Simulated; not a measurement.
The cost of calculations on C2H6GeOS

C2H6GeOS (SMILES [CH3][GeH2][O]C=S) has 11 atoms, and is taken here as neutral and with spin multiplicity 1. A run at the CCSD(T)/def2-TZVPP level (267 basis functions) finished in 4.4 min, on 4 threads of an Arm Neoverse V2. Every run below took under five minutes.

Neighbour distances include: Ge–O 1.83 Å, Ge–C 1.93 Å, C–S 1.62 Å, C–O 1.31 Å. Single points, computed with an electronic-structure code. Each one ran with 4 threads of an Arm Neoverse V2.

Method     Basis                       Energy (hartree)  Correlation energy (hartree)  HOMO–LUMO gap (eV)  Dipole (D)  Wall time  Notes
PBE-D4     def2-TZVPP (267 functions)  −2629.65825       –                             2.96                5.09        2.5 s      also forces
r²SCAN-D4  def2-TZVPP (267 functions)  −2630.20573       –                             3.32                5.28        4.8 s      also forces
PBE0-D4    def2-TZVPP (267 functions)  −2629.75027       –                             5.09                –           3.3 s
ωB97M-V    def2-TZVPP (267 functions)  −2630.11774       –                             9.46                5.30        12 s       also forces
ωB97X-V    def2-TZVPP (267 functions)  −2630.02247       –                             9.67                –           8.5 s
B2PLYP     def2-TZVPP (267 functions)  −2629.70736       –                             –                   –           6.0 s      17 frozen orbitals
MP2        def2-QZVPP (510 functions)  −2628.44966       −1.31849                      –                   –           26 s       17 frozen orbitals
CCSD(T)    def2-TZVPP (267 functions)  −2628.15248       −1.08207                      –                   –           4.4 min    17 frozen orbitals

On like hardware and at like settings, r²SCAN-D4/def2-TZVPP took about 1.9 times as long as PBE-D4/def2-TZVPP, and ωB97M-V/def2-TZVPP about 4.9 times. No ratio to PBE-D4/def2-TZVPP is drawn for the other higher levels, since the runs differ in settings.

The CCSD(T)/def2-TZVPP run was launched with:
    dft run in.yaml --threads 4 --pin off --events-out ev --progress --plain --max-ram 10444MiB

Each time is the wall time of a single run on a host shared with other jobs, which makes it rough. The times of the program are those of a development build of December 2026. Unless noted, its times include a search for a lower state from other starts. The results hold for the settings shown, and need not be converged.
